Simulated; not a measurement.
How long does r²SCAN take for Sn2H2O3Cl2?

Sn2H2O3Cl2 (SMILES [OH][Sn-]1([OH])([Cl])[O][Sn+]1[Cl]) has 9 atoms, and is taken here as neutral and with spin multiplicity 1. A run at the r²SCAN-D4/def2-SVP level (140 basis functions) finished in 5.4 s, on 2 threads of an Intel Xeon at 2.5 GHz (Skylake/Cascade Lake). Every run below took under ten seconds.

Neighbour distances: Sn–Sn 3.34 Å, Sn–Cl 2.23 to 2.32 Å, Sn–O 1.82 to 2.30 Å, O–H 0.96 Å. Single points, run with an electronic-structure code. Hardware for each run: 2 threads of an Intel Xeon at 2.5 GHz (Skylake/Cascade Lake).

Method     Basis                     Energy (hartree)  Wall time  Notes
r²SCAN-D4  def2-SVP (140 functions)  −1575.56051       5.4 s      no search from other starts; core potential
HF         STO-3G (89 functions)     −13058.61439      4.5 s

No cost ratio is given, since the runs differ in settings.

The r²SCAN-D4/def2-SVP run was launched with:
    dft run input.yaml --threads 2 --pin off --max-ram 4350MiB --events-out events.jsonl --progress --plain --runs-dir runs

Each time is the wall time of a single run on a shared host, where other jobs can slow it. The times of the program are those of a development build of December 2026. Unless noted, its times include a search for a lower state from other starts. The results hold for the settings shown, and need not be converged.
